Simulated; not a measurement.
# PdP2HBrF6 at 3 levels of theory: results, times and hardware

PdP2HBrF6 has 11 atoms, and is taken here with a charge of −1 and with spin multiplicity 2. A run at the PBE0-D4/def2-TZVPD level (432 basis functions) took 3.5 min, on 4 threads of an Arm Neoverse N1. Every run below took under five minutes.

Neighbour distances: Pd–Br 2.49 Å, Pd–P 2.23 Å, P–F 1.57 to 1.58 Å, Pd–H 1.56 Å. Single points, run with an electronic-structure code. Settings: def2-TZVPD (432 functions); unrestricted; no search from other starts; core potential. Each one ran with 4 threads of an Arm Neoverse N1.
- PBE-D4 (started from an earlier run): 1.8 min; energy −3983.88278 hartree
- r²SCAN-D4 (started from an earlier run): 3.8 min; energy −3984.85607 hartree
- PBE0-D4: 3.5 min; energy −3983.96878 hartree

No ratio to PBE-D4 is drawn for r²SCAN-D4 or PBE0-D4, because of different settings or a start from an earlier run. The highest filled level lies above zero in at least one run, where the extra charge is then held only by the finite basis.

The PBE0-D4 run was launched with `dft run in.yaml --threads 4 --pin off --events-out ev --progress --plain --max-ram 8704MiB`.

Times are wall-clock times, each measured once on a shared host, where other jobs can slow it. The program was a development build of December 2026, and later builds may differ in speed. Results belong to these settings; their convergence is not shown here.
